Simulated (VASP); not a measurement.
ZrIn at 2 levels of theory: results, times and hardware

The system is a crystal of composition ZrIn. A run at the r²SCAN level (2 atoms, 18×18×18 k mesh) took 74 min in VASP, with 1 MPI rank on an AMD EPYC (Zen 5).

Cell: 2 atoms, space group R-3m, edges of 5.452 Å, angles of 34.5°, 23.23 Å³ per atom. Single points with forces and stress, run with VASP 6.6.1. Settings: an 18×18×18 k mesh; no spin polarisation.

Method  Basis                      Gap (eV)  Pressure (GPa)  Wall time  Hardware                                                Notes
PBEsol  PAW (In_d, Zr_sv), 520 eV  none      −4.1            11 min     1 MPI rank, Intel Xeon Platinum 8559C (Emerald Rapids)  also fields on a grid
r²SCAN  PAW (In_d, Zr_sv), 550 eV  none      −1.5            74 min     1 MPI rank, AMD EPYC (Zen 5)

No ratio is drawn from the two times, since the runs differ in hardware and settings. The time of r²SCAN includes a first step with PBE, which took 13 min.

Each step of the r²SCAN run was launched with:
    mpirun -np 1 vasp_std > vasp.out

Each time is the wall time of a single run on a host shared with other jobs, which makes it rough. The results hold for the settings shown, and need not be converged.
